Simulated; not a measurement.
# Mg14GaSn: results and run times by method

The system is a crystal of composition Mg14GaSn. A run at the r²SCAN level (16 atoms, 6×6×4 k mesh) needed 3.0 min, on 1 thread of an Arm Neoverse V1. Every run below took under five minutes.

Cell: 16 atoms, space group P-6m2, edges of 6.326, 6.326 and 10.382 Å, angles of 90°, 90° and 120°, 22.49 Å³ per atom. Single points with forces, stress, populations and field gradients, computed with an electronic-structure code. Settings: no spin polarisation. Hardware for each run: 1 thread of an Arm Neoverse V1.

| Method | Basis | k mesh | Gap (eV) | Pressure (GPa) | Largest force (eV/Å) | Wall time |
| --- | --- | --- | --- | --- | --- | --- |
| PBE | PAW, 420 eV | 6×6×3 | none | 0.0 | 0.076 | 61 s |
| r²SCAN | PAW, 500 eV | 6×6×4 | none | −0.9 | 0.089 | 3.0 min |

No cost ratio is given, since the runs differ in settings.

The r²SCAN run was launched with `dft run input.yaml --threads 1 --pin off --max-ram 2560MiB --backend cpu --events-out ev --progress --plain --runs-dir out`.

Each time is the wall time of a single run on a host shared with other jobs, which makes it rough. The times of the program are those of a development build of December 2026. Results belong to these settings; their convergence is not shown here.
